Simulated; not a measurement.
# The cost of calculations on Zr2Se3O

The system is a crystal of composition Zr2Se3O. A relaxation of cell and atoms at the r²SCAN level (12 atoms, 6×6×6 k mesh) needed 9.3 min, on 2 threads of an Arm Neoverse V1.

Starting cell: 12 atoms, space group P-4m2, edges of 6.210 Å, angles of 90°, 19.96 Å³ per atom. Relaxation of cell and atoms, computed with an electronic-structure code. Settings: plane waves to 500 eV with PAW; a 6×6×6 k mesh; no spin polarisation. r²SCAN took 9.3 min on 2 threads of an Arm Neoverse V1. Result: relaxed volume 20.65 Å³/atom, gap 0.10 eV.

Starting cell: 12 atoms, space group P-4m2, edges of 6.227 Å, angles of 90°, 20.12 Å³ per atom. Relaxation of cell and atoms, run with an electronic-structure code. Settings: plane waves to 420 eV with PAW; a 6×6×6 k mesh; no spin polarisation. PBE took 4.5 min on 2 threads of an Arm Neoverse V2. Result: relaxed volume 20.84 Å³/atom, no gap.

The r²SCAN run was launched with `dft run input.yaml --threads 2 --pin off --max-ram 5120MiB --backend cpu --events-out ev --progress --plain --runs-dir out`.

Each time is the wall time of a single run on a shared host, where other jobs can slow it. The times of the program are those of a development build of December 2026. Gaps are read on the k mesh, which can miss the band edges. Results belong to these settings; their convergence is not shown here.
